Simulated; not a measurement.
# Timings for GaBHF: PBE, CCSDT(Q) and more

GaBHF has 4 atoms, and is taken here as neutral and with spin multiplicity 3, which need not be its ground state. A run at the CCSDT(Q)/cc-pVDZ level (60 basis functions) took 57 s, on 1 thread of an Arm Neoverse V2.

Neighbour distances: Ga–F 1.73 Å, Ga–B 1.91 Å, B–H 1.18 Å. Single points, computed with an electronic-structure code. Settings: cc-pVDZ (60 functions); unrestricted. Hardware for each run: 1 thread of an Arm Neoverse V2.

| Method | Energy (hartree) | Correlation energy (hartree) | Wall time | Notes |
| --- | --- | --- | --- | --- |
| PBE | −2049.61389 | – | 1.5 s |  |
| r²SCAN | −2049.97633 | – | 4.5 s |  |
| HF | −2047.86662 | – | 0.84 s |  |
| B3LYP | −2050.09200 | – | 2.4 s |  |
| PBE0 | −2049.65753 | – | 2.3 s |  |
| ωB97M-V | −2049.89284 | – | 10 s |  |
| B2PLYP | −2049.51926 | – | 2.8 s | 16 frozen orbitals |
| MP2 | −2048.18478 | −0.31815 | 0.84 s | 11 frozen orbitals |
| RPA@PBE | −2048.32515 | −0.50137 | 3.2 s | 16 frozen orbitals |
| CCSD(T) | −2048.19528 | −0.32865 | 3.9 s | 16 frozen orbitals |
| CCSDT(Q) | −2048.19735 | −0.33071 | 57 s | 16 frozen orbitals |

No ratio to PBE is drawn for the higher levels, because of searches for a lower state. CCSDT(Q) lies 2.07 millihartree below CCSD(T).

The CCSDT(Q) run was launched with `dft run in.yaml --threads 1 --pin off --events-out ev --progress --plain --max-ram 2393MiB`.

Each time is the wall time of a single run on a shared host, where other jobs can slow it. The program was a development build of December 2026, and later builds may differ in speed. Unless noted, its times include a search for a lower state from other starts. The results hold for the settings shown, and need not be converged.
